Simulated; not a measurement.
# How long does r²SCAN take for Si30Bi?

The system is a supercell of composition Si30Bi with a charge of −1 per cell. A run at the r²SCAN level (31 atoms, 1×1×1 shifted k mesh) finished in 5.2 s, on 8 threads of an Intel Xeon Platinum 8259CL (Cascade Lake). Every run below took under ten seconds.

Cell: 31 atoms, edges of 9.474 Å, angles of 109.5°, 21.12 Å³ per atom. Single points with forces, run with an electronic-structure code. Settings: no spin polarisation. Each one ran with 8 threads of an Intel Xeon Platinum 8259CL (Cascade Lake).

| Method | Basis | k mesh | Gap (eV) | Largest force (eV/Å) | Wall time |
| --- | --- | --- | --- | --- | --- |
| LDA | PAW (an earlier set), 420 eV | 1×1×1 shifted | none | 0.093 | 2.4 s |
| PBE | PAW (an earlier set), 420 eV | 2×2×2 shifted | none | 0.145 | 4.4 s |
| r²SCAN | PAW (an earlier set), 500 eV | 1×1×1 shifted | none | 0.081 | 5.2 s |

No ratio to PBE is drawn for r²SCAN, since the runs differ in settings.

The r²SCAN run was launched with `dft run input.yaml --threads 8 --pin off --max-ram 18841MiB --backend cpu --events-out ev --progress --plain --runs-dir out`.

Each time is the wall time of a single run on a host shared with other jobs, which makes it rough. The times of the program are those of a development build of December 2026. The 1×1×1 mesh is coarse, and a denser one would cost more. Results belong to these settings; their convergence is not shown here.
